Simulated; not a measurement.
How long does CCSD(T) take for AlB2NH6?

AlB2NH6 (SMILES NB[BH][AlH2]) has 10 atoms, and is taken here as neutral and with spin multiplicity 1. A run at the CCSD(T)/def2-TZVPP level (219 basis functions) took 81 s, on 2 threads of an Intel Xeon Platinum 8259CL (Cascade Lake). Every run below took under five minutes.

Neighbour distances include: Al–B 2.11 Å, B–N 1.39 Å, B–B 1.65 Å, Al–H 1.59 to 1.60 Å. Single points, computed with an electronic-structure code. Settings: def2-TZVPP (219 functions). Each run used 2 threads of an Intel Xeon Platinum 8259CL (Cascade Lake).

Method     Energy (hartree)  Correlation energy (hartree)  HOMO–LUMO gap (eV)  Wall time  Notes
PBE-D4     −350.21310        –                             –                   3.8 s
r²SCAN-D4  −350.41143        –                             –                   6.5 s
B3LYP-D4   −350.56167        –                             –                   6.0 s
PBE0-D4    −350.25671        –                             4.89                6.0 s
ωB97M-V    −350.42996        –                             –                   12 s
CCSD(T)    −349.81864        −0.55976                      –                   81 s       8 frozen orbitals

On like hardware and at like settings, r²SCAN-D4 took about 1.7 times as long as PBE-D4, ωB97M-V about 3.2 times and CCSD(T) about 22 times.

The CCSD(T) run was launched with:
    dft run in.yaml --threads 2 --pin off --events-out ev --progress --plain --max-ram 4352MiB

Times are wall-clock times, each measured once on a shared host, where other jobs can slow it. The times of the program are those of a development build of December 2026. Unless noted, its times include a search for a lower state from other starts. The results hold for the settings shown, and need not be converged.
